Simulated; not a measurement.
# How long does HSE06 take for Mg4Ga7AlO16?

The system is a periodic cell of composition Mg4Ga7AlO16. A run at the HSE06 level (56 atoms, 1×1×1 shifted k mesh) needed 24 s, on one NVIDIA H100 GPU and 2 threads of an AMD EPYC 7R13 (Zen 3). Every run below took under a minute.

Cell: 56 atoms, space group C222_1, edges of 8.330 Å, angles of 90°, 10.32 Å³ per atom. Single point with forces, populations and analysis of states, computed with an electronic-structure code. Settings: plane waves to 420 eV with PAW; a 1×1×1 shifted k mesh; no spin polarisation; symmetry off. HSE06 took 24 s on one NVIDIA H100 GPU and 2 threads of an AMD EPYC 7R13 (Zen 3). Result: gap 6.34 eV, largest force 0.135 eV/Å.

Starting cell: 56 atoms, space group P1, edges of 8.329 Å, angles of 90°, 10.32 Å³ per atom. Relaxation of the atoms and part of the cell, computed with an electronic-structure code. Further output: populations. Settings: plane waves to 420 eV with PAW; a 1×1×1 shifted k mesh; no spin polarisation; symmetry off. PBEsol took 12 s on one NVIDIA H100 GPU and 2 threads of an AMD EPYC 7R13 (Zen 3). Result: relaxed volume 10.32 Å³/atom, gap 4.54 eV.

The HSE06 run was launched with `dft run in.yaml --threads 2 --pin off --max-ram 19000MiB --runs-dir r --events-out ev --progress --plain --backend cuda --devices 0, --max-vram 18GiB`.

Each time is the wall time of a single run on a host shared with other jobs, which makes it rough. Other jobs may have used the GPU too. The program was a development build of December 2026, and later builds may differ in speed. Gaps are read on the k mesh, which can miss the band edges. The 1×1×1 mesh is coarse, and a denser one would cost more. The results hold for the settings shown, and need not be converged.
